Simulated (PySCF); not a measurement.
# C2H3O2: results and run times by method

C2H3O2 (SMILES C=C([O-])O) has 7 atoms, and is taken here with a charge of −1 and with spin multiplicity 1. A run at the PBE0-D3(BJ)/ma-def2-TZVP level (158 basis functions) needed 4.2 s in PySCF, on 1 thread of an Intel Xeon Platinum 8259CL (Cascade Lake). Every run below took under a minute.

Neighbour distances: C–O 1.25 to 1.41 Å, C–C 1.38 Å, O–H 0.96 Å, C–H 1.09 Å. Single points, computed with PySCF 2.14.0 (with in-house routines). Settings: ma-def2-TZVP (158 functions); density fitting. Each run used 1 thread of an Intel Xeon Platinum 8259CL (Cascade Lake).

| Method | Energy (hartree) | HOMO–LUMO gap (eV) | Wall time |
| --- | --- | --- | --- |
| M06-L | −228.53974 | 2.36 | 17 s |
| HF | −227.29288 | 7.05 | 1.2 s |
| M06-2X | −228.48968 | 4.63 | 9.7 s |
| PBE0-D3(BJ) | −228.33146 | 3.57 | 4.2 s |

On like hardware and at like settings, M06-2X took about 0.58 times as long as M06-L. A ratio under one can come from fewer iterations or a quieter host. No ratio to M06-L is drawn for PBE0-D3(BJ), since the runs differ in settings. The highest filled level lies above zero in at least one run, where the extra charge is then held only by the finite basis.

Each time is the wall time of a single run on a shared host, where other jobs can slow it. The results hold for the settings shown, and need not be converged.
